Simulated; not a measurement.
K30Sb2Cl32: results and run times by method

The system is a supercell of composition K30Sb2Cl32. A run at the HSE06 level (64 atoms, 1×1×1 shifted k mesh) needed 40 s, on one NVIDIA GB300 GPU and 8 threads of an Arm Neoverse V2.

Cell: 64 atoms, edges of 12.487 Å, angles of 90°, 30.42 Å³ per atom. Single point with forces, populations and analysis of states, run with an electronic-structure code. Settings: plane waves to 420 eV with PAW; a 1×1×1 shifted k mesh; no spin polarisation; symmetry off. HSE06 took 40 s on one NVIDIA GB300 GPU and 8 threads of an Arm Neoverse V2. Result: gap 2.04 eV, largest force 0.090 eV/Å.

Starting cell: 64 atoms, edges of 12.487 Å, angles of 90°, 30.42 Å³ per atom. Its atoms' positions may differ from those above. Relaxation of the atoms, computed with an electronic-structure code. Further output: populations. Settings: plane waves to 420 eV with PAW; a 1×1×1 shifted k mesh; no spin polarisation; symmetry off. PBEsol took 34 s on one NVIDIA GB300 GPU and 8 threads of an Arm Neoverse V2. Result: gap 1.05 eV.

The HSE06 run was launched with:
    dft run in.yaml --threads 8 --pin off --max-ram 118750MiB --runs-dir r --events-out ev --progress --plain --backend cuda --devices 0,

Each time is the wall time of a single run on a shared host, where other jobs can slow it. Other jobs may have used the GPU too. The program was a development build of December 2026, and later builds may differ in speed. Gaps lie between the cell's highest filled and lowest empty level on the k mesh. The results hold for the settings shown, and need not be converged.
